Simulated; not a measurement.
# C2H8BSi at 2 levels of theory: results, times and hardware

C2H8BSi (SMILES B[Si](C)C) has 12 atoms, and is taken here as neutral and with spin multiplicity 2. A run at the r²SCAN-D4/def2-SVP level (100 basis functions) finished in 2.7 s, on 2 threads of an Arm Neoverse V2.

Neighbour distances: Si–C 1.91 Å, B–Si 1.88 Å, C–H 1.09 Å, B–H 1.18 Å. Single points, run with an electronic-structure code. Settings: unrestricted. Each run used 2 threads of an Arm Neoverse V2.

| Method | Basis | Energy (hartree) | Wall time | Notes |
| --- | --- | --- | --- | --- |
| r²SCAN-D4 | def2-SVP (100 functions) | −395.05030 | 2.7 s | no search from other starts |
| HF | STO-3G (32 functions) | −389.40241 | 0.14 s |  |

No cost ratio is given, since the runs differ in settings.

The r²SCAN-D4/def2-SVP run was launched with `dft run input.yaml --threads 2 --pin off --max-ram 4350MiB --events-out events.jsonl --progress --plain --runs-dir runs`.

Times are wall-clock times, each measured once on a host shared with other jobs, which makes it rough. The program was a development build of December 2026, and later builds may differ in speed. Unless noted, its times include a search for a lower state from other starts. The results hold for the settings shown, and need not be converged.
